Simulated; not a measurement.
# What PBE and HSE06 cost for MgBi4O8

The system is a periodic cell of composition MgBi4O8. A run at the HSE06 level (13 atoms, 4×2×2 k mesh) took 46 s, on one NVIDIA H100 GPU and 2 threads of an AMD EPYC 7R13 (Zen 3).

Cell: 13 atoms, space group P1, edges of 5.520, 6.203 and 6.470 Å, angles of 82.8°, 77.7° and 82.4°, 16.43 Å³ per atom. Single points with forces, stress and bands on a path, run with an electronic-structure code. Settings: no spin polarisation. Hardware for each run: one NVIDIA H100 GPU and 2 threads of an AMD EPYC 7R13 (Zen 3).
- PBE (plane waves to 420 eV with PAW; 6×4×4 mesh): 5.2 s; gap 1.75 eV, pressure 4.2 GPa, largest force 0.458 eV/Å
- r²SCAN (plane waves to 500 eV with PAW; 6×4×4 mesh): 10 s; gap 2.04 eV, pressure 0.0 GPa, largest force 0.004 eV/Å
- HSE06 (plane waves to 420 eV with PAW; 4×2×2 mesh): 46 s; gap 2.77 eV, pressure −1.3 GPa, largest force 0.403 eV/Å
- PBE0 (plane waves to 420 eV with PAW; 4×2×2 mesh): 47 s; gap 3.49 eV, pressure −1.4 GPa, largest force 0.414 eV/Å

No ratio to PBE is drawn for r²SCAN, HSE06 or PBE0, since the runs differ in settings.

Starting cell: 13 atoms, space group P1, edges of 5.615, 6.343 and 6.497 Å, angles of 82.7°, 77.5° and 82.7°, 17.14 Å³ per atom. Relaxations of cell and atoms, run with an electronic-structure code. Settings: a 4×4×4 k mesh; no spin polarisation. Each run used one NVIDIA H100 GPU and 2 threads of an AMD EPYC 7R13 (Zen 3).
- PBEsol (plane waves to 420 eV with PAW): 86 s; relaxed volume 16.25 Å³/atom, gap 1.60 eV
- r²SCAN (plane waves to 500 eV with PAW): 45 s; relaxed volume 16.43 Å³/atom, gap 2.04 eV

No ratio is drawn from the two times, since the runs differ in settings.

Each time is the wall time of a single run on a shared host, where other jobs can slow it. Other jobs may have used the GPU too. The times of the program are those of a development build of December 2026. Gaps are read on the k mesh, which can miss the band edges. The results hold for the settings shown, and need not be converged.
